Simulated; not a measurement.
# What PBE and full CI cost for AlP

AlP has 2 atoms, and is taken here with a charge of +1 and with spin multiplicity 2. A run at the full CI/cc-pVDZ level (36 basis functions) took 25 s, on one NVIDIA H100 GPU and 2 threads of an AMD EPYC 7R13 (Zen 3).

Neighbour distances: Al–P 2.07 Å. Single points, computed with an electronic-structure code.

| Method | Basis | Energy (hartree) | Correlation energy (hartree) | Wall time | Hardware | Notes |
| --- | --- | --- | --- | --- | --- | --- |
| PBE | cc-pVTZ (68 functions) | −583.11516 | – | 10 s | 1 thread, AMD EPYC 7R13 (Zen 3) | unrestricted |
| r²SCAN | cc-pVTZ (68 functions) | −583.35518 | – | 15 s | 1 thread, AMD EPYC 7R13 (Zen 3) | unrestricted |
| HF | cc-pVTZ (68 functions) | −582.35931 | – | 2.8 s | 1 thread, AMD EPYC 7R13 (Zen 3) | unrestricted |
| B3LYP | cc-pVTZ (68 functions) | −583.44622 | – | 9.0 s | 1 thread, AMD EPYC 7R13 (Zen 3) | unrestricted |
| PBE0 | cc-pVTZ (68 functions) | −583.16754 | – | 7.0 s | 1 thread, AMD EPYC 7R13 (Zen 3) | unrestricted |
| ωB97M-V | cc-pVTZ (68 functions) | −583.37460 | – | 24 s | 1 thread, AMD EPYC 7R13 (Zen 3) | unrestricted |
| B2PLYP | cc-pVTZ (68 functions) | −583.17159 | – | 11 s | 1 thread, AMD EPYC 7R13 (Zen 3) | 10 frozen orbitals; unrestricted |
| MP2 | def2-mTZVP (44 functions) | −582.42232 | −0.08731 | 3.3 s | 1 thread, Arm Neoverse N1 | 10 frozen orbitals; unrestricted |
| RPA@PBE | cc-pVTZ (68 functions) | −582.60952 | −0.28324 | 15 s | 1 thread, AMD EPYC 7R13 (Zen 3) | 10 frozen orbitals; unrestricted |
| CCSD(T) | cc-pVTZ (68 functions) | −582.50437 | −0.20762 | 8.0 s | 1 thread, AMD EPYC 7R13 (Zen 3) | 10 frozen orbitals; restricted open-shell |
| CCSDT | 6-31G (26 functions) | −582.31610 | −0.10800 | 4.9 s | 1 thread, Arm Neoverse N1 | 10 frozen orbitals; restricted open-shell |
| CCSDT(Q) | cc-pVTZ (68 functions) | −582.50721 | −0.21046 | 71 s | 1 × NVIDIA H100 + 2 threads, AMD EPYC 7R13 (Zen 3) | 10 frozen orbitals; restricted open-shell |
| CCSDTQ | cc-pVDZ (36 functions) | −582.45407 | −0.17679 | 28 s | 1 × NVIDIA H100 + 2 threads, AMD EPYC 7R13 (Zen 3) | 10 frozen orbitals; restricted open-shell |
| full CI | cc-pVDZ (36 functions) | −582.45411 | – | 25 s | 1 × NVIDIA H100 + 2 threads, AMD EPYC 7R13 (Zen 3) | 10 frozen orbitals; restricted open-shell |

No ratio to PBE/cc-pVTZ is drawn for the higher levels, because of different hardware or settings or searches for a lower state. ⟨S²⟩ of the unrestricted determinant reaches 1.80, against 0.75 for a pure spin state. CCSDT(Q)/cc-pVTZ lies 2.84 millihartree below CCSD(T)/cc-pVTZ. The T1 diagnostic reaches 0.052, so coupled cluster is less dependable here than usual.

Another geometry was used too. Neighbour distances: Al–P 2.38 Å. The geometry need not be a minimum. Single points, run with an electronic-structure code. Each run used 1 thread of an Arm Neoverse V1.

| Method | Basis | Energy (hartree) | Wall time | Notes |
| --- | --- | --- | --- | --- |
| PBE | cc-pVTZ (68 functions) | −583.13659 | 13 s | unrestricted |
| FIC-NEVPT4(SD)(5,5) | def2-SVP (36 functions) | −582.27502 | 2.4 s | frozen core; restricted open-shell |

No ratio is drawn from the two times, since the runs differ in settings. ⟨S²⟩ of the unrestricted determinant reaches 1.76, against 0.75 for a pure spin state.

The full CI/cc-pVDZ run was launched with `dft run in.yaml --threads 2 --pin off --events-out ev --progress --plain --max-ram 24576MiB --backend cuda --devices 0, --max-vram 18GiB`.

Times are wall-clock times, each measured once on a host shared with other jobs, which makes it rough. Other jobs may have used the GPU too. The program was a development build of December 2026, and later builds may differ in speed. Unless noted, its times include a search for a lower state from other starts. Results belong to these settings; their convergence is not shown here.
